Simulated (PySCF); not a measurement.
# C6H11N at 2 levels of theory: results, times and hardware

C6H11N (SMILES C=CN=CC(C)C) has 18 atoms, and is taken here as neutral and with spin multiplicity 1. An NMR calculation at the PBE0/pcSseg-1 level (174 basis functions) needed 34 s in PySCF, on 1 thread of an Arm Neoverse V1. Every run below took under a minute.

Neighbour distances: C–N 1.26 to 1.37 Å, C–C 1.33 to 1.53 Å, C–H 1.07 to 1.10 Å. NMR calculations with field gradients, computed with PySCF 2.14.0 (with in-house routines). Settings: density fitting. Each one ran with 1 thread of an Arm Neoverse V1.

| Method | Basis | Mean C shielding (ppm) | Mean H shielding (ppm) | HOMO–LUMO gap (eV) | Wall time | Notes |
| --- | --- | --- | --- | --- | --- | --- |
| KT2 | 3-21G (85 functions) | 140.6 | 30.05 | 3.75 | 14 s | also a triplet excitation |
| PBE0 | pcSseg-1 (174 functions) | 104.8 | 28.78 | 5.89 | 34 s |  |

No cost ratio is given, since the runs differ in settings.

Times are wall-clock times, each measured once on a shared host, where other jobs can slow it. The results hold for the settings shown, and need not be converged.
